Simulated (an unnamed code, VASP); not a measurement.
# What r²SCAN cost for Cs2Pt

The system is a crystal of composition Cs2Pt. A relaxation of cell and atoms at the r²SCAN+rVV10 level (3 atoms, 6×6×4 k mesh) took 2.7 min in the unnamed code, on 2 threads of an Intel Xeon at 2.5 GHz (Skylake/Cascade Lake).

Starting cell: 3 atoms, space group P-6m2, edges of 4.688, 4.688 and 8.352 Å, angles of 90°, 90° and 120°, 52.99 Å³ per atom. Relaxation of cell and atoms, computed with the unnamed code. Further output: fields on a grid. Settings: plane waves to 500 eV with PAW; a 6×6×4 k mesh; no spin polarisation. r²SCAN+rVV10 took 2.7 min on 2 threads of an Intel Xeon at 2.5 GHz (Skylake/Cascade Lake). Result: relaxed volume 50.09 Å³/atom, gap 0.50 eV.

The cell is the same as at the start above. Single point with forces and stress, computed with VASP 6.6.1. Settings: plane waves to 500 eV with PAW (Cs_sv, Pt); a 9×9×2 k mesh; no spin polarisation; PBEsol. Result: gap 0.46 eV, pressure 0.1 GPa, largest force 0.048 eV/Å.

The r²SCAN+rVV10 run was launched with `dft run input.yaml --threads 2 --pin off --max-ram 2211MiB --backend cpu --events-out ev --progress --plain --runs-dir out`.

Each time is the wall time of a single run on a shared host, where other jobs can slow it. The unnamed code was a development build of December 2026, and later builds may differ in speed. Gaps are read on the k mesh, which can miss the band edges. Results belong to these settings; their convergence is not shown here.
